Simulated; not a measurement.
# CHF2OS: results and run times by method

CHF2OS (SMILES O[S+]=C(F)F) has 6 atoms, and is taken here with a charge of +1 and with spin multiplicity 1. A run at the r²SCAN-D4/def2-SVP level (79 basis functions) took 1.9 s, on 1 thread of an AMD EPYC 7R43 (Zen 3). Every run below took under ten seconds.

Neighbour distances: S–O 1.58 Å, C–S 1.66 Å, C–F 1.29 Å, O–H 0.97 Å. Single points, run with an electronic-structure code. Each run used 1 thread of an AMD EPYC 7R43 (Zen 3).

| Method | Basis | Energy (hartree) | Wall time | Notes |
| --- | --- | --- | --- | --- |
| r²SCAN-D4 | def2-SVP (79 functions) | −710.89577 | 1.9 s | no search from other starts |
| HF | STO-3G (30 functions) | −700.79482 | 0.22 s |  |

No cost ratio is given, since the runs differ in settings.

The r²SCAN-D4/def2-SVP run was launched with `dft run input.yaml --threads 1 --pin off --max-ram 2610MiB --events-out events.jsonl --progress --plain --runs-dir runs`.

Times are wall-clock times, each measured once on a host shared with other jobs, which makes it rough. The program was a development build of December 2026, and later builds may differ in speed. Unless noted, its times include a search for a lower state from other starts. The results hold for the settings shown, and need not be converged.
